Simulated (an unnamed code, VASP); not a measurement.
# The cost of calculations on Cd2Al30P32

The system is a supercell of composition Cd2Al30P32. A run at the HSE06 level (64 atoms, 1×1×1 shifted k mesh) took 38 s in the unnamed code, on one NVIDIA GB300 GPU and 8 threads of an Arm Neoverse V2.

Cell: 64 atoms, edges of 10.940 Å, angles of 90°, 20.46 Å³ per atom. Single point with forces, populations and analysis of states, run with the unnamed code. Settings: plane waves to 420 eV with PAW; a 1×1×1 shifted k mesh; spin-polarised; symmetry off. HSE06 took 38 s on one NVIDIA GB300 GPU and 8 threads of an Arm Neoverse V2. Result: largest force 0.179 eV/Å.

At one k point in this cell, the results of HSE06 may be off.

Cell: 64 atoms, edges of 10.940 Å, angles of 90°, 20.46 Å³ per atom. Its atoms' positions may differ from those above. Single point with forces, stress and fields on a grid, computed with VASP 6.6.1. Settings: plane waves to 400 eV with PAW (Al, Cd, P); a 1×1×1 shifted k mesh; no spin polarisation; symmetry off; PBEsol. Result: no gap, pressure 1.0 GPa, largest force 0.265 eV/Å.

The HSE06 run was launched with `dft run in.yaml --threads 8 --pin off --max-ram 118750MiB --runs-dir r --events-out ev --progress --plain --backend cuda --devices 0,`.

Times are wall-clock times, each measured once on a shared host, where other jobs can slow it. Other jobs may have used the GPU too. The unnamed code was a development build of December 2026, and later builds may differ in speed. With spin, its times can include a search for a lower state. The 1×1×1 mesh is coarse, and a denser one would cost more. The results hold for the settings shown, and need not be converged.
